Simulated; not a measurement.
Timings for CH2GeO: r²SCAN, CCSD(T) and more

CH2GeO (SMILES [O-][CH]=[GeH]) has 5 atoms, and is taken here with a charge of −1 and with spin multiplicity 2. A run at the CCSD(T)/def2-SVPD level (97 basis functions) took 41 s, on 2 threads of an Arm Neoverse N1. Every run below took under a minute.

Neighbour distances: Ge–C 2.03 Å, C–O 1.25 Å, Ge–H 1.64 Å, C–H 1.15 Å. Single points, computed with an electronic-structure code. Settings: unrestricted. Each one ran with 2 threads of an Arm Neoverse N1.

Method   Basis                        Energy (hartree)  Correlation energy (hartree)  Wall time  Notes
PBE0     def2-TZVPD (149 functions)   −2191.17460       –                             9.3 s      also forces
MP2      def2-TZVPPD (165 functions)  −2189.90566       −0.63278                      17 s       11 frozen orbitals
CCSD(T)  def2-SVPD (97 functions)     −2189.46835       −0.58941                      41 s       11 frozen orbitals

No ratio to PBE0/def2-TZVPD is drawn for MP2/def2-TZVPPD or CCSD(T)/def2-SVPD, since the runs differ in settings.

Another geometry was used too. Neighbour distances: Ge–C 1.93 Å, C–O 1.26 Å, Ge–H 1.71 Å, C–H 1.15 Å. Single point, computed with an electronic-structure code. Settings: def2-SVPD (97 functions); unrestricted; no search from other starts. r²SCAN-D4 took 3.9 s on 2 threads of an Arm Neoverse N1. Result: energy −2191.11236 hartree.

The CCSD(T)/def2-SVPD run was launched with:
    dft run input.yaml --threads 2 --pin off --max-ram 4350MiB --events-out events.jsonl --progress --plain --runs-dir runs

Each time is the wall time of a single run on a host shared with other jobs, which makes it rough. The times of the program are those of a development build of December 2026. Unless noted, its times include a search for a lower state from other starts. Results belong to these settings; their convergence is not shown here.
